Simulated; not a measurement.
# C3H5Be: results and run times by method

C3H5Be (SMILES [Be][CH][CH]C) has 9 atoms, and is taken here as neutral and with spin multiplicity 2. A run at the CCSD(T)/def2-SVP level (76 basis functions) needed 15 s, on 1 thread of an Intel Xeon Platinum 8375C (Ice Lake). Every run below took under a minute.

Neighbour distances: C–C 1.35 to 1.49 Å, Be–C 1.68 Å, C–H 1.10 Å. Single points, computed with an electronic-structure code. Settings: unrestricted. Each one ran with 1 thread of an Intel Xeon Platinum 8375C (Ice Lake).

| Method | Basis | Energy (hartree) | Correlation energy (hartree) | Dipole (D) | Wall time | Notes |
| --- | --- | --- | --- | --- | --- | --- |
| PBE0 | def2-TZVPD (178 functions) | −131.85267 | – | 1.12 | 9.6 s | also forces |
| MP2 | def2-TZVPP (182 functions) | −131.67227 | −0.54361 | – | 13 s | 3 frozen orbitals |
| CCSD(T) | def2-SVP (76 functions) | −131.46098 | −0.47878 | – | 15 s | 3 frozen orbitals |

No ratio to PBE0/def2-TZVPD is drawn for MP2/def2-TZVPP or CCSD(T)/def2-SVP, since the runs differ in settings.

Another geometry was used too. Neighbour distances: C–C 1.33 to 1.50 Å, Be–C 1.71 Å, C–H 1.09 Å. Single point, run with an electronic-structure code. Settings: def2-SVP (76 functions); unrestricted; no search from other starts. r²SCAN-D4 took 3.6 s on 1 thread of an Intel Xeon Platinum 8375C (Ice Lake). Result: energy −131.79513 hartree.

The CCSD(T)/def2-SVP run was launched with `dft run input.yaml --threads 1 --pin off --max-ram 2610MiB --events-out events.jsonl --progress --plain --runs-dir runs`.

Each time is the wall time of a single run on a host shared with other jobs, which makes it rough. The times of the program are those of a development build of December 2026. Unless noted, its times include a search for a lower state from other starts. The results hold for the settings shown, and need not be converged.
